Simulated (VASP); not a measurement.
# Timings for Ge2Si7C9: PBEsol and HSE06

The system is a slab of composition Ge2Si7C9. A run at the HSE06 level (18 atoms, 2×2×1 k mesh) took 25 min in VASP, on one NVIDIA H100 GPU and 4 MPI ranks on an AMD EPYC 7R13 (Zen 3).

Cell: 18 atoms, edges of 9.345, 9.343 and 15.000 Å, angles of 90°, 90° and 120°. Single points with forces, stress and fields on a grid, run with VASP 6.6.1. Settings: plane waves to 520 eV with PAW (C, Ge_d, Si); no spin polarisation.

| Method | k mesh | Gap (eV) | Largest force (eV/Å) | Wall time | Hardware | Notes |
| --- | --- | --- | --- | --- | --- | --- |
| PBEsol | 3×3×1 | 2.45 | 0.059 | 15 min | 1 MPI rank, AMD EPYC (Zen 5) |  |
| HSE06 | 2×2×1 | 3.29 | 0.074 | 25 min | 1 × NVIDIA H100 + 4 MPI ranks, AMD EPYC 7R13 (Zen 3) | PRECFOCK = Fast |

No cost ratio is given, since the runs differ in hardware and settings. The time of HSE06 includes a first step with PBE, which took 4.3 min. A busy host probably lengthened the run of HSE06.

Each step of the HSE06 run was launched with `mpirun -np 4 vasp_std > vasp.out`.

Each time is the wall time of a single run on a shared host, where other jobs can slow it. Other jobs may have used the GPU too. Gaps lie between the cell's highest filled and lowest empty level on the k mesh. The results hold for the settings shown, and need not be converged.
